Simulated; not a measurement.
# GaNH5OF: results and run times by method

GaNH5OF has 9 atoms, and is taken here as neutral and with spin multiplicity 1. A geometry optimisation at the PBE0-D4/def2-SVP level (99 basis functions) finished in 77 s, on 2 threads of an Intel Xeon at 2.5 GHz (Skylake/Cascade Lake).

Neighbour distances at the start include: Ga–O 1.78 Å, Ga–N 1.80 Å, Ga–H 1.57 Å, F–H 0.93 Å. No bond of normal length joins GaNH4O and HF, which come within 1.86 Å. Geometry optimisation, run with an electronic-structure code. Settings: def2-SVP (99 functions). PBE0-D4 took 77 s on 2 threads of an Intel Xeon at 2.5 GHz (Skylake/Cascade Lake). Result: energy −2156.80311 hartree, dipole 2.95 D.

Neighbour distances at the start include: Ga–O 1.80 Å, Ga–N 1.82 Å, Ga–H 1.55 Å, F–H 0.93 Å. No bond of normal length joins GaNH4O and HF, which come within 2.20 Å. Geometry optimisation, run with an electronic-structure code. Settings: def2-SVP (99 functions). B3LYP-D4 took 26 s on 2 threads of an Arm Neoverse V1. Result: energy −2157.36979 hartree, dipole 1.01 D.

The PBE0-D4 run was launched with `dft run input.yaml --threads 2 --pin off --max-ram 3072MiB --backend cpu --events-out ev --progress --plain --runs-dir out`.

Each time is the wall time of a single run on a host shared with other jobs, which makes it rough. The times of the program are those of a development build of December 2026. Unless noted, its times include a search for a lower state from other starts. The results hold for the settings shown, and need not be converged.
